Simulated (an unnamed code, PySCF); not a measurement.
# CH9NOSi2: results and run times by method

CH9NOSi2 (SMILES C[SiH](N)O[SiH3]) has 14 atoms, and is taken here as neutral and with spin multiplicity 1. A run at the CCSD(T)/def2-TZVPP level (303 basis functions) needed 4.5 s in the unnamed code, on one NVIDIA H100 GPU and 2 threads of an AMD EPYC 7R13 (Zen 3).

Neighbour distances include: Si–O 1.63 to 1.65 Å, Si–N 1.71 Å, Si–C 1.85 Å, Si–H 1.48 to 1.49 Å. Single points, run with the unnamed code. Each one ran with one NVIDIA H100 GPU and 2 threads of an AMD EPYC 7R13 (Zen 3).

| Method | Basis | Energy (hartree) | Correlation energy (hartree) | HOMO–LUMO gap (eV) | Dipole (D) | Wall time | Notes |
| --- | --- | --- | --- | --- | --- | --- | --- |
| PBE-D4 | def2-TZVPP (303 functions) | −752.19853 | – | 5.72 | 1.48 | 3.6 s | also forces |
| r²SCAN-D4 | def2-TZVPP (303 functions) | −752.56738 | – | 6.50 | 1.47 | 3.2 s | also forces |
| PBE0-D4 | def2-TZVPP (303 functions) | −752.27470 | – | 8.02 | – | 2.0 s |  |
| ωB97M-V | def2-TZVPP (303 functions) | −752.59236 | – | 11.99 | 1.45 | 6.0 s | also forces |
| ωB97X-V | def2-TZVPP (303 functions) | −752.56770 | – | 12.45 | – | 2.6 s |  |
| B2PLYP | def2-TZVPP (303 functions) | −752.33942 | – | – | – | 2.9 s | 13 frozen orbitals |
| MP2 | def2-QZVPP (581 functions) | −751.50279 | −0.94192 | – | – | 3.8 s | 13 frozen orbitals |
| CCSD(T) | def2-TZVPP (303 functions) | −751.49697 | −0.96390 | – | – | 4.5 s | 13 frozen orbitals |

No ratio to PBE-D4/def2-TZVPP is drawn for the higher levels, because of different settings or a GPU on a shared host.

Another geometry was used too. Neighbour distances include: Si–O 1.65 to 1.68 Å, Si–N 1.72 Å, Si–C 1.86 Å, Si–H 1.49 to 1.50 Å. NMR calculations, computed with PySCF 2.14.0 (with in-house routines). Settings: pcSseg-1 (144 functions); density fitting. Hardware for each run: 1 thread of an Arm Neoverse V2.

| Method | Mean C shielding (ppm) | Mean H shielding (ppm) | HOMO–LUMO gap (eV) |
| --- | --- | --- | --- |
| PBE | 180.9 | 28.66 | 5.80 |
| B3LYP | 179.9 | 28.99 | 7.65 |

The CCSD(T)/def2-TZVPP run was launched with `dft run in.yaml --threads 2 --pin off --events-out ev --progress --plain --max-ram 22528MiB --backend cuda --devices 0, --max-vram 18GiB`.

Each time is the wall time of a single run on a shared host, where other jobs can slow it. Other jobs may have used the GPU too. The times of the unnamed code are those of a development build of December 2026. Unless noted, its times include a search for a lower state from other starts. Results belong to these settings; their convergence is not shown here.
